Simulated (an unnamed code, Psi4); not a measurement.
# ScN2H5O at 13 levels of theory: results, times and hardware

ScN2H5O (SMILES [NH2][Sc]([NH2])[OH]) has 9 atoms, and is taken here as neutral and with spin multiplicity 1. A run at the CCSD(T)/def2-TZVPP level (227 basis functions) finished in 86 s in the unnamed code, on 4 threads of an Arm Neoverse V2.

Neighbour distances: Sc–O 1.87 Å, Sc–N 1.99 Å, O–H 0.95 Å, N–H 1.01 Å. Single points, run with the unnamed code. Each run used 4 threads of an Arm Neoverse V2.

| Method | Basis | Energy (hartree) | Correlation energy (hartree) | HOMO–LUMO gap (eV) | Dipole (D) | Wall time | Notes |
| --- | --- | --- | --- | --- | --- | --- | --- |
| BLYP-D4 | def2-TZVPP (227 functions) | −948.65942 | – | 3.28 | – | 1.5 s |  |
| revPBE-D4 | def2-TZVPP (227 functions) | −948.52910 | – | 3.48 | – | 1.4 s |  |
| B97M-V | def2-TZVPP (227 functions) | −948.43293 | – | 3.81 | – | 6.0 s |  |
| r²SCAN-D4 | def2-TZVPP (227 functions) | −948.54326 | – | 4.00 | 0.06 | 3.3 s | also forces |
| BHLYP-D4 | def2-TZVPP (227 functions) | −948.55973 | – | 7.50 | – | 2.1 s |  |
| HSE06-D4 | def2-TZVPP (227 functions) | −948.25626 | – | 4.83 | – | 2.3 s |  |
| PBE0-D4 | def2-TZVPP (227 functions) | −948.27419 | – | 5.61 | – | 1.9 s |  |
| B2PLYP | def2-TZVPP (227 functions) | −948.38059 | – | – | – | 5.0 s | 8 frozen orbitals |
| MP2 | def2-QZVPP (414 functions) | −947.77265 | −1.07928 | – | – | 9.5 s | 8 frozen orbitals |
| RPA@PBE | def2-TZVPP (227 functions) | −948.13702 | −1.54396 | – | – | 4.0 s | 8 frozen orbitals |
| CCSD(T) | def2-TZVPP (227 functions) | −947.71956 | −1.04891 | – | – | 86 s | 8 frozen orbitals |

With matching settings and hardware, B2PLYP/def2-TZVPP took about 3.3 times as long as BLYP-D4/def2-TZVPP, RPA@PBE/def2-TZVPP about 2.7 times and CCSD(T)/def2-TZVPP about 57 times. No ratio to BLYP-D4/def2-TZVPP is drawn for r²SCAN-D4/def2-TZVPP or MP2/def2-QZVPP, since the runs differ in settings.

Neighbour distances: Sc–O 1.87 Å, Sc–N 1.99 Å, O–H 0.95 Å, N–H 1.01 Å. Single points, computed with Psi4 1.11. Settings: density fitting. Each run used 2 threads of an Intel Xeon Platinum 8259CL (Cascade Lake).

| Method | Basis | Energy (hartree) | Correlation energy (hartree) | HOMO–LUMO gap (eV) | Dipole (D) | Notes |
| --- | --- | --- | --- | --- | --- | --- |
| PBE-D4 | def2-TZVPP (227 functions) | −948.24471 | – | 3.41 | 0.05 |  |
| r²SCAN-D4 | def2-TZVPP (227 functions) | −948.54319 | – | 4.00 | 0.06 |  |
| B3LYP-D4 | def2-TZVPP (227 functions) | −948.70686 | – | 5.03 | 0.07 |  |
| MP2 | def2-QZVPP (414 functions) | −947.77241 | −1.07908 | – | – | 8 frozen orbitals; density fitting for correlation |
| CCSD(T) | def2-TZVPP (227 functions) | −947.72009 | −1.04947 | – | – | 8 frozen orbitals; density fitting for correlation |

No ratio to PBE-D4/def2-TZVPP is drawn for the higher levels, since the runs differ in settings.

The CCSD(T)/def2-TZVPP (unnamed code) run was launched with `dft run in.yaml --threads 4 --pin off --events-out ev --progress --plain --max-ram 10444MiB`.

Times are wall-clock times, each measured once on a host shared with other jobs, which makes it rough. The times of the unnamed code are those of a development build of December 2026. Unless noted, its times include a search for a lower state from other starts. The results hold for the settings shown, and need not be converged.
